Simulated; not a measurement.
# What HF and r²SCAN cost for C4H8F

C4H8F (SMILES CC[CH+]CF) has 13 atoms, and is taken here with a charge of +1 and with spin multiplicity 1. A run at the r²SCAN-D4/def2-SVP level (110 basis functions) finished in 1.9 s, on 2 threads of an Intel Xeon at 2.7 GHz. Every run below took under ten seconds.

Neighbour distances: C–F 1.35 Å, C–C 1.42 to 1.51 Å, C–H 1.09 to 1.11 Å. Single points, run with an electronic-structure code. Hardware for each run: 2 threads of an Intel Xeon at 2.7 GHz.

| Method | Basis | Energy (hartree) | Wall time | Notes |
| --- | --- | --- | --- | --- |
| r²SCAN-D4 | def2-SVP (110 functions) | −256.40311 | 1.9 s | no search from other starts |
| HF | STO-3G (33 functions) | −252.03176 | 0.31 s |  |

No cost ratio is given, since the runs differ in settings.

The r²SCAN-D4/def2-SVP run was launched with `dft run input.yaml --threads 2 --pin off --max-ram 4350MiB --events-out events.jsonl --progress --plain --runs-dir runs`.

Each time is the wall time of a single run on a host shared with other jobs, which makes it rough. The times of the program are those of a development build of December 2026. Unless noted, its times include a search for a lower state from other starts. The results hold for the settings shown, and need not be converged.
